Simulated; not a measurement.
# Timings for Y5In11O24: PBEsol and HSE06

The system is a periodic cell of composition Y5In11O24. A run at the HSE06 level (80 atoms, 1×1×1 k mesh) finished in 32 s, on one NVIDIA GB300 GPU and 8 threads of an Arm Neoverse V2. Every run below took under a minute.

Cell: 80 atoms, space group P1, edges of 10.291 Å, angles of 90°, 13.62 Å³ per atom. Single point with forces, populations and analysis of states, computed with an electronic-structure code. Settings: plane waves to 420 eV with PAW; a 1×1×1 k mesh; no spin polarisation. HSE06 took 32 s on one NVIDIA GB300 GPU and 8 threads of an Arm Neoverse V2. Result: gap 3.37 eV, largest force 0.194 eV/Å.

Starting cell: 80 atoms, space group P1, edges of 10.280 Å, angles of 90°, 13.58 Å³ per atom. Relaxation of the atoms and part of the cell, run with an electronic-structure code. Further output: populations. Settings: plane waves to 420 eV with PAW; a 1×1×1 shifted k mesh; no spin polarisation; symmetry off. PBEsol took 9.4 s on one NVIDIA GB300 GPU and 8 threads of an Arm Neoverse V2. Result: relaxed volume 13.62 Å³/atom, gap 2.59 eV.

Each time is the wall time of a single run on a host shared with other jobs, which makes it rough. Other jobs may have used the GPU too. The program was a development build of December 2026, and later builds may differ in speed. Gaps are read on the k mesh, which can miss the band edges. Results belong to these settings; their convergence is not shown here.
